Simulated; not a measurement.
# C6H7ClS at 3 levels of theory: results, times and hardware

C6H7ClS (SMILES S=C1C=CCCC1Cl) has 15 atoms, and is taken here as neutral and with spin multiplicity 1. A run at the CCSD(T)/def2-SVP level (155 basis functions) needed 48 s, on 4 threads of an Arm Neoverse V1.

Neighbour distances: C–Cl 1.83 Å, C–S 1.64 Å, C–C 1.36 to 1.53 Å, C–H 1.09 to 1.11 Å. Single points, computed with an electronic-structure code. Hardware for each run: 4 threads of an Arm Neoverse V1.

| Method | Basis | Energy (hartree) | Correlation energy (hartree) | Wall time | Notes |
| --- | --- | --- | --- | --- | --- |
| MP2 | def2-TZVPP (368 functions) | −1089.72864 | −1.33695 | 19 s | 16 frozen orbitals |
| CCSD(T) | def2-SVP (155 functions) | −1089.02877 | −1.18409 | 48 s | 16 frozen orbitals |

No cost ratio is given, since the runs differ in settings.

Another geometry was used too. Neighbour distances: C–Cl 1.79 Å, C–S 1.63 Å, C–C 1.34 to 1.53 Å, C–H 1.08 to 1.10 Å. Single point, run with an electronic-structure code. Settings: def2-SVP (155 functions); no search from other starts. r²SCAN-D4 took 3.0 s on 4 threads of an Arm Neoverse V1. Result: energy −1090.58881 hartree.

The CCSD(T)/def2-SVP run was launched with `dft run input.yaml --threads 4 --pin off --max-ram 7830MiB --events-out events.jsonl --progress --plain --runs-dir runs`.

Each time is the wall time of a single run on a shared host, where other jobs can slow it. The times of the program are those of a development build of December 2026. Unless noted, its times include a search for a lower state from other starts. Results belong to these settings; their convergence is not shown here.
